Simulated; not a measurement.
Timings for BeCl2: PBE, full CI and more

BeCl2 (SMILES [Cl][Be][Cl]) has 3 atoms, and is taken here as neutral and with spin multiplicity 3, which need not be its ground state. A run at the full CI/STO-3G level (23 basis functions) finished in 6.6 s, on 1 thread of an Arm Neoverse V2.

Neighbour distances: Be–Cl 1.76 Å. Single points, computed with an electronic-structure code. Settings: STO-3G (23 functions); unrestricted. Hardware for each run: 1 thread of an Arm Neoverse V2.

Method   Energy (hartree)  Correlation energy (hartree)  Wall time  Notes
BLYP     −924.70225        –                             34 s
PBE      −924.37493        –                             47 s
r²SCAN   −924.78523        –                             74 s
HF       −923.45233        –                             1.7 s
HSE06    −924.49393        –                             23 s
PBE0     −924.50945        –                             23 s
ωB97M-V  −924.87673        –                             81 s
B2PLYP   −924.43773        –                             13 s       10 frozen orbitals
MP2      −923.47471        −0.02238                      3.6 s      10 frozen orbitals
RPA@PBE  −923.57070        −0.13421                      59 s       10 frozen orbitals
CCSD(T)  −923.49400        −0.04167                      4.2 s      10 frozen orbitals
full CI  −923.49723        –                             6.6 s      10 frozen orbitals

No ratio to PBE is drawn for the higher levels, because of different settings or searches for a lower state. MP2 gives 54 % of the correlation energy of CCSD(T). The T1 diagnostic reaches 0.089, so coupled cluster is less dependable here than usual.

The full CI run was launched with:
    dft run input.yaml --threads 1 --pin off --max-ram 2610MiB --events-out events.jsonl --progress --plain --runs-dir runs

Each time is the wall time of a single run on a host shared with other jobs, which makes it rough. The times of the program are those of a development build of December 2026. Unless noted, its times include a search for a lower state from other starts. Results belong to these settings; their convergence is not shown here.
